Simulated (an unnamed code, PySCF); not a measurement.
# C4H6S: results and run times by method

C4H6S (SMILES C#CSCC) has 11 atoms, and is taken here as neutral and with spin multiplicity 1. A run at the CCSD(T)/def2-TZVPP level (250 basis functions) needed 2.2 min in the unnamed code, on 4 threads of an Arm Neoverse V1.

Neighbour distances: C–S 1.67 to 1.82 Å, C–C 1.21 to 1.51 Å, C–H 1.06 to 1.09 Å. Single points, computed with the unnamed code. Hardware for each run: 4 threads of an Arm Neoverse V1.

| Method | Basis | Energy (hartree) | Correlation energy (hartree) | HOMO–LUMO gap (eV) | Dipole (D) | Wall time | Notes |
| --- | --- | --- | --- | --- | --- | --- | --- |
| LDA | def2-TZVPP (250 functions) | −551.38593 | – | 4.15 | – | 1.2 s |  |
| BLYP-D4 | def2-TZVPP (250 functions) | −554.16926 | – | 4.21 | – | 2.1 s |  |
| B97M-V | def2-TZVPP (250 functions) | −554.12967 | – | 4.78 | – | 9.0 s |  |
| r²SCAN-D4 | def2-TZVPP (250 functions) | −554.10241 | – | 4.67 | 1.83 | 4.6 s | also forces |
| HSE06-D4 | def2-TZVPP (250 functions) | −553.88111 | – | 5.55 | – | 3.1 s |  |
| LC-ωPBE | def2-TZVPP (250 functions) | −553.99734 | – | 11.23 | – | 2.5 s |  |
| PBE0-D4 | def2-TZVPP (250 functions) | −553.89836 | – | 6.33 | – | 2.9 s |  |
| PBE-QIDH | def2-TZVPP (250 functions) | −553.78116 | – | – | – | 5.5 s | 9 frozen orbitals |
| MP2 | def2-QZVPP (478 functions) | −553.39744 | −0.88569 | – | – | 22 s | 9 frozen orbitals |
| RPA@PBE | def2-TZVPP (250 functions) | −553.80714 | −1.36453 | – | – | 4.9 s | 9 frozen orbitals |
| CCSD(T) | def2-TZVPP (250 functions) | −553.40557 | −0.91187 | – | – | 2.2 min | 9 frozen orbitals |

On like hardware and at like settings, PBE-QIDH/def2-TZVPP took about 4.4 times as long as LDA/def2-TZVPP, RPA@PBE/def2-TZVPP about 3.9 times and CCSD(T)/def2-TZVPP about 100 times. No ratio to LDA/def2-TZVPP is drawn for r²SCAN-D4/def2-TZVPP or MP2/def2-QZVPP, since the runs differ in settings.

Neighbour distances: C–S 1.67 to 1.82 Å, C–C 1.21 to 1.51 Å, C–H 1.06 to 1.09 Å. NMR calculations, computed with PySCF 2.14.0 (with in-house routines). Settings: pcSseg-2 (271 functions); density fitting. Hardware for each run: 1 thread of an Arm Neoverse N1.

| Method | Mean C shielding (ppm) | Mean H shielding (ppm) | HOMO–LUMO gap (eV) |
| --- | --- | --- | --- |
| KT3 | 130.9 | 29.57 | 4.26 |
| B97-2 | 129.9 | 29.66 | 6.01 |

The CCSD(T)/def2-TZVPP run was launched with `dft run in.yaml --threads 4 --pin off --events-out ev --progress --plain --max-ram 10444MiB`.

Times are wall-clock times, each measured once on a shared host, where other jobs can slow it. The unnamed code was a development build of December 2026, and later builds may differ in speed. Unless noted, its times include a search for a lower state from other starts. The results hold for the settings shown, and need not be converged.
